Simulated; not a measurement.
# What PBE and CCSD(T) cost for C2H4BN

C2H4BN has 8 atoms, and is taken here with a charge of +1 and with spin multiplicity 2. A run at the CCSD(T)/def2-TZVPP level (180 basis functions) took 8.8 min, on 2 threads of an Arm Neoverse V2. Every run below took under ten minutes.

Neighbour distances: C–N 1.30 Å, B–N 1.44 Å, B–C 1.45 to 1.54 Å, C–H 1.09 to 1.10 Å. Single points, computed with an electronic-structure code. Settings: unrestricted. Each run used 2 threads of an Arm Neoverse V2.

| Method | Basis | Energy (hartree) | Correlation energy (hartree) | Wall time | Notes |
| --- | --- | --- | --- | --- | --- |
| PBE-D4 | def2-TZVPP (180 functions) | −157.68863 | – | 2.4 s |  |
| r²SCAN-D4 | def2-TZVPP (180 functions) | −157.80131 | – | 5.5 s |  |
| B3LYP-D4 | def2-TZVPP (180 functions) | −157.90566 | – | 3.4 s |  |
| PBE0-D4 | def2-TZVPP (180 functions) | −157.69962 | – | 2.9 s |  |
| ωB97M-V | def2-TZVPP (180 functions) | −157.82448 | – | 10 s |  |
| B2PLYP | def2-TZVPP (180 functions) | −157.75385 | – | 4.8 s | 4 frozen orbitals |
| MP2 | def2-QZVPP (348 functions) | −157.52200 | −0.60637 | 16 s | 4 frozen orbitals |
| CCSD(T) | def2-TZVPP (180 functions) | −157.54004 | −0.63150 | 8.8 min | 4 frozen orbitals |

No ratio to PBE-D4/def2-TZVPP is drawn for the higher levels, because of different settings or searches for a lower state.

The CCSD(T)/def2-TZVPP run was launched with `dft run in.yaml --threads 2 --pin off --events-out ev --progress --plain --max-ram 4352MiB`.

Each time is the wall time of a single run on a host shared with other jobs, which makes it rough. The times of the program are those of a development build of December 2026. Unless noted, its times include a search for a lower state from other starts. The results hold for the settings shown, and need not be converged.
